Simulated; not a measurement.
# What HF and r²SCAN cost for CH3BeClSi

CH3BeClSi (SMILES C=[Si+][BeH-][Cl]) has 7 atoms, and is taken here as neutral and with spin multiplicity 1. A run at the r²SCAN-D4/def2-SVP level (74 basis functions) needed 4.5 s, on 1 thread of an AMD EPYC (Zen 3).

Neighbour distances include: Be–Cl 1.93 Å, Si–C 1.76 Å, Be–Si 2.18 Å, C–H 1.08 Å. Single points, run with an electronic-structure code. Hardware for each run: 1 thread of an AMD EPYC (Zen 3).

| Method | Basis | Energy (hartree) | Wall time | Notes |
| --- | --- | --- | --- | --- |
| r²SCAN-D4 | def2-SVP (74 functions) | −803.94108 | 4.5 s | no search from other starts |
| HF | STO-3G (31 functions) | −793.73351 | 0.45 s |  |

No ratio is drawn from the two times, since the runs differ in settings.

The r²SCAN-D4/def2-SVP run was launched with `dft run input.yaml --threads 1 --pin off --max-ram 2610MiB --events-out events.jsonl --progress --plain --runs-dir runs`.

Times are wall-clock times, each measured once on a shared host, where other jobs can slow it. The program was a development build of December 2026, and later builds may differ in speed. Unless noted, its times include a search for a lower state from other starts. The results hold for the settings shown, and need not be converged.
